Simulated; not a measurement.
# C2H6InNO3 at 12 levels of theory: results, times and hardware

C2H6InNO3 (SMILES CC#[N+][In-]([OH])([OH])[OH]) has 13 atoms, and is taken here as neutral and with spin multiplicity 1. A run at the CCSD(T)/def2-SVP level (140 basis functions) needed 51 s, on 4 threads of an Arm Neoverse V1. Every run below took under a minute.

Neighbour distances include: In–O 1.99 Å, In–N 2.35 Å, C–N 1.14 Å, C–C 1.44 Å. Single points, computed with an electronic-structure code. Settings: core potential. Hardware for each run: 4 threads of an Arm Neoverse V1.

| Method | Basis | Energy (hartree) | Correlation energy (hartree) | HOMO–LUMO gap (eV) | Dipole (D) | Wall time | Notes |
| --- | --- | --- | --- | --- | --- | --- | --- |
| LDA | def2-TZVPP (320 functions) | −547.47825 | – | 4.27 | – | 3.0 s |  |
| BLYP-D4 | def2-TZVPP (320 functions) | −550.49057 | – | 4.28 | – | 4.8 s |  |
| B97M-V | def2-TZVPP (320 functions) | −550.51562 | – | 5.02 | – | 18 s |  |
| r²SCAN-D4 | def2-TZVPP (320 functions) | −550.47889 | – | 4.87 | 7.19 | 10 s | also forces |
| HF | def2-TZVPD (341 functions) | −547.69234 | – | – | 7.47 | 15 s | also forces |
| CAM-B3LYP-D4 | def2-TZVPP (320 functions) | −550.44406 | – | 9.52 | – | 9.0 s |  |
| HSE06-D4 | def2-TZVPP (320 functions) | −550.17512 | – | 6.24 | – | 7.5 s |  |
| PBE0-D4 | def2-TZVPP (320 functions) | −550.19427 | – | 7.04 | – | 8.0 s |  |
| PBE-QIDH | def2-TZVPP (320 functions) | −549.93921 | – | – | – | 15 s | 10 frozen orbitals |
| MP2 | def2-TZVPP (320 functions) | −549.23085 | −1.53653 | – | – | 11 s | 10 frozen orbitals |
| RPA@PBE | def2-TZVPP (320 functions) | −549.92057 | −2.32179 | – | – | 27 s | 10 frozen orbitals |
| CCSD(T) | def2-SVP (140 functions) | −548.38507 | −1.15273 | – | – | 51 s | 10 frozen orbitals |

On like hardware and at like settings, PBE0-D4/def2-TZVPP took about 1.7 times as long as BLYP-D4/def2-TZVPP, PBE-QIDH/def2-TZVPP about 3.0 times and MP2/def2-TZVPP about 2.2 times. No ratio to BLYP-D4/def2-TZVPP is drawn for r²SCAN-D4/def2-TZVPP, RPA@PBE/def2-TZVPP or CCSD(T)/def2-SVP, because of different settings or possibly different loads on the hosts.

The CCSD(T)/def2-SVP run was launched with `dft run in.yaml --threads 4 --pin off --events-out ev --progress --plain --max-ram 11315MiB`.

Times are wall-clock times, each measured once on a shared host, where other jobs can slow it. The times of the program are those of a development build of December 2026. Unless noted, its times include a search for a lower state from other starts. Results belong to these settings; their convergence is not shown here.
